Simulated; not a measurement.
# WRu2Zn at 2 levels of theory: results, times and hardware

The system is a crystal of composition WRu2Zn. A relaxation of cell and atoms at the r²SCAN level (4 atoms, 14×14×14 k mesh) finished in 2.0 min, on 1 thread of an Arm Neoverse V2. Every run below took under five minutes.

Starting cell: 4 atoms, space group Fm-3m, edges of 4.329 Å, angles of 60°, 14.34 Å³ per atom. Relaxations of cell and atoms, run with an electronic-structure code. Settings: a 14×14×14 k mesh; no spin polarisation. Each one ran with 1 thread of an Arm Neoverse V2.

| Method | Basis | Relaxed volume (Å³/atom) | Gap (eV) | Wall time |
| --- | --- | --- | --- | --- |
| PBE | PAW, 420 eV | 14.33 | none | 33 s |
| r²SCAN | PAW, 500 eV | 14.03 | none | 2.0 min |

No ratio is drawn from the two times, since the runs differ in settings.

The r²SCAN run was launched with `dft run input.yaml --threads 1 --pin off --max-ram 2560MiB --backend cpu --events-out ev --progress --plain --runs-dir out`.

Each time is the wall time of a single run on a shared host, where other jobs can slow it. The program was a development build of December 2026, and later builds may differ in speed. The results hold for the settings shown, and need not be converged.
